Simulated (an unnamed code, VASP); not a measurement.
How long does HSE06 take for NaCu?

The system is a crystal of composition NaCu. A run at the HSE06 level (2 atoms, 6×6×3 k mesh) needed 34 min in VASP, with 1 MPI rank on an AMD EPYC (Zen 5).

Cell: 2 atoms, space group Cmmm, edges of 3.330, 3.330 and 4.553 Å, angles of 90°, 90° and 134.1°, 18.12 Å³ per atom. Single point with forces and stress, run with VASP 6.6.1. Settings: plane waves to 520 eV with PAW (Cu, Na_pv); a 6×6×3 k mesh; no spin polarisation. HSE06 took 34 min with 1 MPI rank on an AMD EPYC (Zen 5). Result: no gap, pressure 9.5 GPa.

The time of HSE06 includes a first step with PBE, which took 12 s.

The cell is the same as above. Single point with forces, stress and populations, computed with the unnamed code. Settings: all-electron LAPW; an 11×11×6 k mesh; no spin polarisation; PBE. Result: no gap, pressure 9.2 GPa.

Each step of the HSE06 run was launched with:
    mpirun -np 1 vasp_std > vasp.out

Times are wall-clock times, each measured once on a shared host, where other jobs can slow it. The unnamed code was a development build of December 2026. The 6×6×3 mesh is coarse, and a denser one would cost more. Results belong to these settings; their convergence is not shown here.
